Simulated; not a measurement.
# Timings for Ge3Si3: PBE, CCSD(T) and more

Ge3Si3 has 6 atoms, and is taken here as neutral and with spin multiplicity 1. A run at the CCSD(T)/def2-SVP level (150 basis functions) needed 30 s, on 4 threads of an Arm Neoverse V2, building on an earlier run. Every run below took under a minute.

Neighbour distances: Ge–Ge 2.52 Å, Ge–Si 2.42 to 2.82 Å, Si–Si 2.42 to 2.45 Å. Single points, run with an electronic-structure code. Settings: no search from other starts. Each one ran with 4 threads of an Arm Neoverse V2.

| Method | Basis | Energy (hartree) | Correlation energy (hartree) | HOMO–LUMO gap (eV) | Dipole (D) | Wall time | Notes |
| --- | --- | --- | --- | --- | --- | --- | --- |
| BLYP-D4 | def2-TZVP (255 functions) | −7099.77896 | – | 2.11 | – | 5.0 s | started from an earlier run |
| PBE-D4 | def2-TZVP (255 functions) | −7098.23717 | – | 2.12 | 0.97 | 6.0 s | started from an earlier run; also forces |
| r²SCAN-D4 | def2-TZVP (255 functions) | −7099.47164 | – | 2.32 | – | 13 s | started from an earlier run |
| HF | 6-31G (120 functions) | −7091.66266 | – | 7.62 | – | 1.9 s |  |
| B3LYP-D4 | def2-TZVP (255 functions) | −7099.76069 | – | 3.26 | – | 11 s | started from an earlier run |
| BHLYP-D4 | def2-TZVP (255 functions) | −7099.49453 | – | 5.00 | – | 12 s | started from an earlier run |
| PBE0-D4 | def2-TZVP (255 functions) | −7098.44534 | – | 3.56 | – | 13 s | started from an earlier run |
| MP2 | def2-TZVP (255 functions) | −7093.99127 | −1.10742 | – | – | 13 s | 42 frozen orbitals; started from an earlier run |
| RPA@PBE | def2-TZVP (255 functions) | −7094.39410 | −1.61032 | – | – | 13 s | 42 frozen orbitals; started from an earlier run |
| CCSD(T) | def2-SVP (150 functions) | −7092.78708 | −1.00076 | – | – | 30 s | 42 frozen orbitals; started from an earlier run |

No ratio to PBE-D4/def2-TZVP is drawn for the higher levels, since the runs differ in settings.

The CCSD(T)/def2-SVP run was launched with `dft run in.yaml --threads 4 --pin off --events-out ev --progress --plain --max-ram 4787MiB`.

Each time is the wall time of a single run on a shared host, where other jobs can slow it. The program was a development build of December 2026, and later builds may differ in speed. Results belong to these settings; their convergence is not shown here.
